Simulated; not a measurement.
# The cost of calculations on LiPtCd2

The system is a crystal of composition LiPtCd2. A relaxation of cell and atoms at the r²SCAN level (4 atoms, 12×12×12 k mesh) needed 80 s, on 1 thread of an Arm Neoverse V2. Every run below took under five minutes.

Starting cell: 4 atoms, space group Fm-3m, edges of 4.600 Å, angles of 60°, 17.21 Å³ per atom. Relaxations of cell and atoms, run with an electronic-structure code. Settings: a 12×12×12 k mesh; no spin polarisation.

| Method | Basis | Relaxed volume (Å³/atom) | Gap (eV) | Wall time | Hardware |
| --- | --- | --- | --- | --- | --- |
| PBE | PAW, 420 eV | 17.59 | none | 53 s | 1 thread, Arm Neoverse V1 |
| r²SCAN | PAW, 500 eV | 17.08 | none | 80 s | 1 thread, Arm Neoverse V2 |

No ratio is drawn from the two times, since the runs differ in hardware and settings.

The r²SCAN run was launched with `dft run input.yaml --threads 1 --pin off --max-ram 2560MiB --backend cpu --events-out ev --progress --plain --runs-dir out`.

Each time is the wall time of a single run on a host shared with other jobs, which makes it rough. The program was a development build of December 2026, and later builds may differ in speed. Results belong to these settings; their convergence is not shown here.
